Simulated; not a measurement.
# Si3H4F2 at 2 levels of theory: results, times and hardware

Si3H4F2 (SMILES F[SiH2][Si](F)=[SiH2]) has 9 atoms, and is taken here as neutral and with spin multiplicity 1. A run at the r²SCAN-D4/def2-SVP level (102 basis functions) needed 2.3 s, on 2 threads of an AMD EPYC 7R43 (Zen 3).

Neighbour distances: Si–Si 2.23 to 2.29 Å, Si–F 1.62 to 1.66 Å, Si–H 1.46 to 1.47 Å. Single points, run with an electronic-structure code. Hardware for each run: 2 threads of an AMD EPYC 7R43 (Zen 3).

| Method | Basis | Energy (hartree) | HOMO–LUMO gap (eV) | Wall time | Notes |
| --- | --- | --- | --- | --- | --- |
| r²SCAN-D4 | def2-SVP (102 functions) | −1070.00062 | 2.22 | 2.3 s | no search from other starts |
| HF | STO-3G (41 functions) | −1055.14414 | – | 0.43 s |  |

No cost ratio is given, since the runs differ in settings.

The r²SCAN-D4/def2-SVP run was launched with `dft run input.yaml --threads 2 --pin off --max-ram 4350MiB --events-out events.jsonl --progress --plain --runs-dir runs`.

Times are wall-clock times, each measured once on a shared host, where other jobs can slow it. The times of the program are those of a development build of December 2026. Unless noted, its times include a search for a lower state from other starts. The results hold for the settings shown, and need not be converged.
